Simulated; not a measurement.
# C2H4BNa at 6 levels of theory: results, times and hardware

C2H4BNa has 8 atoms, and is taken here as neutral and with spin multiplicity 1. A run at the CCSD(T)/def2-TZVPP level (181 basis functions) needed 54 s, on 2 threads of an Arm Neoverse V1. Every run below took under a minute.

Neighbour distances include: Na–C 2.31 to 2.78 Å, Na–B 2.52 Å, C–C 1.32 Å, B–C 1.42 Å. Single points, computed with an electronic-structure code. Settings: def2-TZVPP (181 functions). Each one ran with 2 threads of an Arm Neoverse V1.

| Method | Energy (hartree) | Correlation energy (hartree) | HOMO–LUMO gap (eV) | Wall time | Notes |
| --- | --- | --- | --- | --- | --- |
| PBE-D4 | −265.48951 | – | – | 2.1 s |  |
| r²SCAN-D4 | −265.65856 | – | – | 4.2 s |  |
| B3LYP-D4 | −265.78704 | – | – | 2.5 s |  |
| PBE0-D4 | −265.51769 | – | 3.50 | 2.5 s |  |
| ωB97M-V | −265.68212 | – | – | 11 s |  |
| CCSD(T) | −265.25522 | −0.67048 | – | 54 s | 4 frozen orbitals |

On like hardware and at like settings, r²SCAN-D4 took about 1.9 times as long as PBE-D4, ωB97M-V about 4.9 times and CCSD(T) about 25 times.

The CCSD(T) run was launched with `dft run in.yaml --threads 2 --pin off --events-out ev --progress --plain --max-ram 4352MiB`.

Times are wall-clock times, each measured once on a shared host, where other jobs can slow it. The program was a development build of December 2026, and later builds may differ in speed. Unless noted, its times include a search for a lower state from other starts. The results hold for the settings shown, and need not be converged.
